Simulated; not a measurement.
# Cd16GeS15 at 3 levels of theory: results, times and hardware

The system is a supercell of composition Cd16GeS15 with a charge of −2 per cell. A run at the HSE06 level (32 atoms, 1×1×1 shifted k mesh) finished in 2.6 min, on 8 threads of an Arm Neoverse V1, building on an earlier run.

Cell: 32 atoms, edges of 8.328, 8.328 and 13.535 Å, angles of 90°, 90° and 120°, 25.40 Å³ per atom. Single points with forces, computed with an electronic-structure code. Settings: a 1×1×1 shifted k mesh; no spin polarisation. Each one ran with 8 threads of an Arm Neoverse V1.

| Method | Basis | Gap (eV) | Largest force (eV/Å) | Wall time | Notes |
| --- | --- | --- | --- | --- | --- |
| PBE | PAW (an earlier set), 550 eV | 1.58 | 0.022 | 15 s |  |
| r²SCAN | PAW (an earlier set), 500 eV | 1.85 | 0.115 | 18 s |  |
| HSE06 | PAW (an earlier set), 420 eV | – | 0.064 | 2.6 min | started from an earlier run; also populations and analysis of states |

No ratio to PBE is drawn for r²SCAN or HSE06, since the runs differ in settings. At one k point in this cell, the results of HSE06 may be off.

The HSE06 run was launched with `dft run input.yaml --threads 8 --pin off --max-ram 19783MiB --backend cpu --events-out ev --progress --plain --runs-dir out`.

Each time is the wall time of a single run on a host shared with other jobs, which makes it rough. The program was a development build of December 2026, and later builds may differ in speed. Gaps lie between the cell's highest filled and lowest empty level on the k mesh. The 1×1×1 mesh is coarse, and a denser one would cost more. Results belong to these settings; their convergence is not shown here.
